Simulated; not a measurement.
# C5H7FSi: results and run times by method

C5H7FSi (SMILES FC1=C([SiH3])C=CC1) has 14 atoms, and is taken here as neutral and with spin multiplicity 1. A run at the r²SCAN-D4/def2-SVP level (137 basis functions) finished in 6.6 s, on 2 threads of an AMD EPYC (Zen 3). Every run below took under ten seconds.

Neighbour distances include: Si–C 1.88 Å, C–F 1.34 Å, C–C 1.34 to 1.49 Å, Si–H 1.46 Å. Single points, run with an electronic-structure code. Each run used 2 threads of an AMD EPYC (Zen 3).

| Method | Basis | Energy (hartree) | HOMO–LUMO gap (eV) | Wall time | Notes |
| --- | --- | --- | --- | --- | --- |
| r²SCAN-D4 | def2-SVP (137 functions) | −583.53690 | 3.88 | 6.6 s | no search from other starts |
| HF | STO-3G (46 functions) | −574.70257 | – | 0.95 s |  |

No cost ratio is given, since the runs differ in settings.

The r²SCAN-D4/def2-SVP run was launched with `dft run input.yaml --threads 2 --pin off --max-ram 5220MiB --events-out events.jsonl --progress --plain --runs-dir runs`.

Times are wall-clock times, each measured once on a host shared with other jobs, which makes it rough. The program was a development build of December 2026, and later builds may differ in speed. Unless noted, its times include a search for a lower state from other starts. The results hold for the settings shown, and need not be converged.
